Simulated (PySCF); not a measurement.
What OPBE and ωB97X cost for C6H15P

C6H15P has 22 atoms, and is taken here with a charge of +1 and with spin multiplicity 2. A run at the ωB97X-D3(BJ)/ma-def2-TZVP level (341 basis functions) needed 47 s in PySCF, on 1 thread of an Intel Xeon 6975P-C (Granite Rapids). Every run below took under a minute.

Neighbour distances: C–P 1.86 Å, C–C 1.52 Å, C–H 1.10 to 1.11 Å. Single points, run with PySCF 2.14.0 (with in-house routines). Settings: unrestricted; density fitting. Hardware for each run: 1 thread of an Intel Xeon 6975P-C (Granite Rapids).

Method        Basis                         Energy (hartree)  Wall time
OPBE          cc-pVDZ (177 functions)       −578.62756        23 s
ωB97X-D3(BJ)  ma-def2-TZVP (341 functions)  −578.99655        47 s

No cost ratio is given, since the runs differ in settings.

Each time is the wall time of a single run on a host shared with other jobs, which makes it rough. The results hold for the settings shown, and need not be converged.
